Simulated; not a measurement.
# CH5ClOSSn at 8 levels of theory: results, times and hardware

CH5ClOSSn (SMILES C[O][SnH]([SH])[Cl]) has 10 atoms, and is taken here as neutral and with spin multiplicity 1. A run at the CCSD(T)/def2-TZVPP level (266 basis functions) took 6.5 s, on one NVIDIA H100 GPU and 2 threads of an AMD EPYC 7R13 (Zen 3). Every run below took under a minute.

Neighbour distances include: Sn–Cl 2.33 Å, Sn–S 2.37 Å, Sn–O 1.95 Å, C–O 1.41 Å. Single points, computed with an electronic-structure code. Settings: core potential.

| Method | Basis | Energy (hartree) | Correlation energy (hartree) | HOMO–LUMO gap (eV) | Dipole (D) | Wall time | Hardware | Notes |
| --- | --- | --- | --- | --- | --- | --- | --- | --- |
| PBE-D4 | def2-TZVPP (266 functions) | −1188.68839 | – | 4.15 | 1.41 | 4.1 s | 2 threads, AMD EPYC 7R13 (Zen 3) | also forces |
| r²SCAN-D4 | def2-TZVPP (266 functions) | −1189.14509 | – | 4.72 | 1.48 | 8.0 s | 2 threads, AMD EPYC 7R13 (Zen 3) | also forces |
| B3LYP-D4 | def2-TZVPP (266 functions) | −1189.30285 | – | 5.91 | 1.44 | 9.5 s | 2 threads, AMD EPYC 7R13 (Zen 3) | also forces |
| PBE0-D4 | def2-TZVPP (266 functions) | −1188.77250 | – | 6.48 | – | 6.0 s | 2 threads, AMD EPYC 7R13 (Zen 3) |  |
| ωB97M-V | def2-TZVPP (266 functions) | −1189.03860 | – | 10.66 | 1.44 | 20 s | 2 threads, AMD EPYC 7R13 (Zen 3) | also forces |
| B2PLYP | def2-TZVPP (266 functions) | −1188.62600 | – | – | – | 11 s | 2 threads, AMD EPYC 7R13 (Zen 3) | 16 frozen orbitals |
| MP2 | def2-QZVPP (486 functions) | −1187.58862 | −1.38158 | – | – | 5.0 s | 1 × NVIDIA H100 + 2 threads, AMD EPYC 7R13 (Zen 3) | 16 frozen orbitals |
| CCSD(T) | def2-TZVPP (266 functions) | −1187.36181 | −1.18731 | – | – | 6.5 s | 1 × NVIDIA H100 + 2 threads, AMD EPYC 7R13 (Zen 3) | 16 frozen orbitals |

On like hardware and at like settings, r²SCAN-D4/def2-TZVPP took about 1.9 times as long as PBE-D4/def2-TZVPP, and ωB97M-V/def2-TZVPP about 4.7 times. No ratio to PBE-D4/def2-TZVPP is drawn for some of the others, since the runs differ in hardware or settings.

Neighbour distances at the start include: Sn–Cl 2.31 Å, Sn–S 2.39 Å, Sn–O 2.02 Å, C–O 1.40 Å. Geometry optimisation, run with an electronic-structure code. Settings: def2-TZVP (216 functions); core potential. PBE0-D4 took 37 s on one NVIDIA H100 GPU and 2 threads of an AMD EPYC 7R13 (Zen 3). Result: energy −1188.77057 hartree, dipole 1.47 D.

The CCSD(T)/def2-TZVPP run was launched with `dft run in.yaml --threads 2 --pin off --events-out ev --progress --plain --max-ram 32768MiB --backend cuda --devices 0, --max-vram 18GiB`.

Each time is the wall time of a single run on a shared host, where other jobs can slow it. Other jobs may have used the GPU too. The times of the program are those of a development build of December 2026. Unless noted, its times include a search for a lower state from other starts. Results belong to these settings; their convergence is not shown here.
